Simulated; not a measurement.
# The cost of calculations on CH6AlFO2

CH6AlFO2 has 11 atoms, and is taken here as neutral and with spin multiplicity 1. A geometry optimisation at the B3LYP/def2-SVP level (104 basis functions) finished in 2.0 min, on 2 threads of an Arm Neoverse V1. Every run below took under five minutes.

Neighbour distances at the start include: Al–O 1.70 to 1.71 Å, Al–C 1.97 Å, F–H 0.91 Å, O–H 0.96 Å. No bond of normal length joins CH5AlO2 and HF, which come within 2.09 Å. Geometry optimisation, run with an electronic-structure code. Settings: def2-SVP (104 functions). B3LYP took 2.0 min on 2 threads of an Arm Neoverse V1. Result: energy −534.33175 hartree, dipole 2.55 D.

Neighbour distances at the start include: Al–O 1.72 to 1.83 Å, Al–C 1.96 Å, F–H 0.93 Å, O–H 0.97 to 0.98 Å. No bond of normal length joins CH5AlO2 and HF, which come within 2.26 Å. Geometry optimisation, computed with an electronic-structure code. Settings: 6-31G* (91 functions). PBE took 30 s on 2 threads of an AMD EPYC 7R43 (Zen 3). Result: energy −534.10971 hartree, dipole 3.58 D.

The B3LYP/def2-SVP run was launched with `dft run input.yaml --threads 2 --pin off --max-ram 3072MiB --backend cpu --events-out ev --progress --plain --runs-dir out`.

Each time is the wall time of a single run on a host shared with other jobs, which makes it rough. The times of the program are those of a development build of December 2026. Unless noted, its times include a search for a lower state from other starts. The results hold for the settings shown, and need not be converged.
